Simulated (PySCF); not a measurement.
# C3H10GaO3 at 2 levels of theory: results, times and hardware

C3H10GaO3 (SMILES C[O][GaH-]([O]C)[O]C) has 17 atoms, and is taken here with a charge of −1 and with spin multiplicity 1. A run at the PBE0-D3(BJ)/6-31G* level (136 basis functions) needed 4.1 s in PySCF, on 1 thread of an AMD EPYC 9R45 (Zen 5).

Neighbour distances: Ga–O 1.87 Å, C–O 1.37 Å, Ga–H 1.58 Å, C–H 1.11 Å. Single points, computed with PySCF 2.14.0 (with in-house routines). Settings: density fitting. Each one ran with 1 thread of an AMD EPYC 9R45 (Zen 5).
- PBE0-D3(BJ) (6-31G*, 136 functions): 4.1 s; energy −2270.02102 hartree, HOMO–LUMO gap 7.69 eV
- ωB97X-D3(BJ) (ma-def2-SVP, 194 functions): 8.8 s; energy −2270.54822 hartree, HOMO–LUMO gap 8.99 eV

No cost ratio is given, since the runs differ in settings.

Times are wall-clock times, each measured once on a shared host, where other jobs can slow it. Results belong to these settings; their convergence is not shown here.
